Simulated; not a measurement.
# The cost of calculations on W32Se63

The system is a supercell of composition W32Se63 with a charge of −1 per cell. A run at the HSE06 level (95 atoms, 1×1×1 shifted k mesh) needed 3.7 min, on one NVIDIA H100 GPU and 4 threads of an AMD EPYC 7R13 (Zen 3), building on an earlier run. Every run below took under five minutes.

Cell: 95 atoms, edges of 13.000, 13.000 and 12.826 Å, angles of 90°, 90° and 120°, 19.76 Å³ per atom. Single points with forces, run with an electronic-structure code. Settings: spin-polarised; total moment held. Each one ran with one NVIDIA H100 GPU and 4 threads of an AMD EPYC 7R13 (Zen 3).
- PBE (plane waves to 420 eV with PAW (an earlier set); 2×2×2 shifted mesh; started from an earlier run; also populations, field gradients and analysis of states): 75 s; gap 0.10 eV, largest force 0.085 eV/Å, net moment 1.00 μB
- r²SCAN (plane waves to 500 eV with PAW (an earlier set); 1×1×1 shifted mesh): 21 s; gap 0.32 eV, largest force 0.388 eV/Å, net moment 1.00 μB
- HSE06 (plane waves to 420 eV with PAW (an earlier set); 1×1×1 shifted mesh; started from an earlier run; also populations, field gradients and analysis of states): 3.7 min; largest force 0.597 eV/Å

No ratio to PBE is drawn for r²SCAN or HSE06, since the runs differ in settings. At one k point in this cell, the results of HSE06 may be off.

Each time is the wall time of a single run on a shared host, where other jobs can slow it. Other jobs may have used the GPU too. The times of the program are those of a development build of December 2026. With spin, its times can include a search for a lower state. Gaps lie between the cell's highest filled and lowest empty level on the k mesh. Results belong to these settings; their convergence is not shown here.
